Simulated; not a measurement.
The cost of calculations on C3H6NaO

C3H6NaO (SMILES CC[CH][O][Na]) has 11 atoms, and is taken here as neutral and with spin multiplicity 2. A run at the CCSD(T)/def2-SVP level (101 basis functions) finished in 57 s, on 2 threads of an Arm Neoverse V1.

Neighbour distances: Na–O 2.15 Å, C–O 1.25 Å, C–C 1.50 to 1.52 Å, C–H 1.10 to 1.12 Å. Single points, run with an electronic-structure code. Settings: unrestricted. Hardware for each run: 2 threads of an Arm Neoverse V1.

Method   Basis                       Energy (hartree)  Correlation energy (hartree)  Dipole (D)  Wall time  Notes
PBE0     def2-TZVPD (240 functions)  −355.17366        –                             1.96        31 s       also forces
MP2      def2-TZVPP (240 functions)  −354.78362        −0.90558                      –           36 s       5 frozen orbitals
CCSD(T)  def2-SVP (101 functions)    −354.26691        −0.66521                      –           57 s       5 frozen orbitals

No ratio to PBE0/def2-TZVPD is drawn for MP2/def2-TZVPP or CCSD(T)/def2-SVP, since the runs differ in settings.

Another geometry was used too. Neighbour distances: Na–O 2.03 Å, C–O 1.26 Å, C–C 1.50 to 1.52 Å, C–H 1.09 to 1.11 Å. Single point, computed with an electronic-structure code. Settings: def2-SVP (101 functions); unrestricted; no search from other starts. r²SCAN-D4 took 5.4 s on 2 threads of an Arm Neoverse V1. Result: energy −355.08425 hartree.

The CCSD(T)/def2-SVP run was launched with:
    dft run input.yaml --threads 2 --pin off --max-ram 4350MiB --events-out events.jsonl --progress --plain --runs-dir runs

Times are wall-clock times, each measured once on a shared host, where other jobs can slow it. The times of the program are those of a development build of December 2026. Unless noted, its times include a search for a lower state from other starts. The results hold for the settings shown, and need not be converged.
